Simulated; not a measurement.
# Timings for BeSn6O16: PBE, HSE06 and more

The system is a supercell of composition BeSn6O16 with a charge of −4 per cell. A run at the HSE06 level (23 atoms, 1×1×1 shifted k mesh) took 36 s, on 8 threads of an Intel Xeon at 2.5 GHz (Skylake/Cascade Lake). Every run below took under a minute.

Cell: 23 atoms, edges of 6.827, 6.827 and 6.476 Å, angles of 90°, 13.12 Å³ per atom. Single points with forces, computed with an electronic-structure code. Settings: no spin polarisation. Each one ran with 8 threads of an Intel Xeon at 2.5 GHz (Skylake/Cascade Lake).
- LDA (plane waves to 420 eV with PAW (an earlier set); 1×1×1 shifted mesh): 4.0 s; gap 1.70 eV, largest force 0.789 eV/Å
- PBE (plane waves to 420 eV with PAW (an earlier set); 2×2×2 shifted mesh): 6.9 s; gap 1.80 eV, largest force 0.054 eV/Å
- r²SCAN (plane waves to 500 eV with PAW (an earlier set); 1×1×1 shifted mesh): 6.5 s; gap 2.36 eV, largest force 0.546 eV/Å
- HSE06 (plane waves to 420 eV with PAW (an earlier set); 1×1×1 shifted mesh): 36 s; gap 3.58 eV, largest force 0.859 eV/Å

At the same numerical settings on the same kind of machine, HSE06 took about 8.9 times as long as LDA. No ratio to LDA is drawn for r²SCAN, since the runs differ in settings. The gap is 1.88 eV wider with HSE06 than with LDA.

The HSE06 run was launched with `dft run input.yaml --threads 8 --pin off --max-ram 19783MiB --backend cpu --events-out ev --progress --plain --runs-dir out`.

Each time is the wall time of a single run on a host shared with other jobs, which makes it rough. The times of the program are those of a development build of December 2026. Gaps lie between the cell's highest filled and lowest empty level on the k mesh. The 1×1×1 mesh is coarse, and a denser one would cost more. Results belong to these settings; their convergence is not shown here.
